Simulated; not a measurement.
# How long does CCSD(T) take for C3H9BrTi?

C3H9BrTi has 14 atoms, and is taken here with a charge of +1 and with spin multiplicity 2. A run at the CCSD(T)/def2-SVP level (150 basis functions) finished in 6.3 min, on 4 threads of an Arm Neoverse N1, building on an earlier run. Every run below took under ten minutes.

Neighbour distances: Ti–Br 2.36 Å, Ti–C 2.05 Å, C–H 1.10 to 1.11 Å. Single points, computed with an electronic-structure code. Settings: unrestricted; no search from other starts. Each run used 4 threads of an Arm Neoverse N1.

| Method | Basis | Energy (hartree) | Correlation energy (hartree) | Wall time | Notes |
| --- | --- | --- | --- | --- | --- |
| PBE-D4 | def2-TZVP (240 functions) | −3542.34668 | – | 14 s | started from an earlier run |
| B97M-V | def2-TZVP (240 functions) | −3542.43357 | – | 56 s | started from an earlier run |
| PBE0-D4 | def2-TZVP (240 functions) | −3542.44677 | – | 65 s |  |
| CCSD(T) | def2-SVP (150 functions) | −3539.88065 | −1.03477 | 6.3 min | 17 frozen orbitals; started from an earlier run |

No ratio to PBE-D4/def2-TZVP is drawn for B97M-V/def2-TZVP, PBE0-D4/def2-TZVP or CCSD(T)/def2-SVP, because of different settings or a start from an earlier run. ⟨S²⟩ of the unrestricted determinant reaches 1.65, against 0.75 for a pure spin state. The T1 diagnostic reaches 0.050, so coupled cluster is less dependable here than usual.

The CCSD(T)/def2-SVP run was launched with `dft run in.yaml --threads 4 --pin off --events-out ev --progress --plain --max-ram 4787MiB`.

Each time is the wall time of a single run on a shared host, where other jobs can slow it. The times of the program are those of a development build of December 2026. Results belong to these settings; their convergence is not shown here.
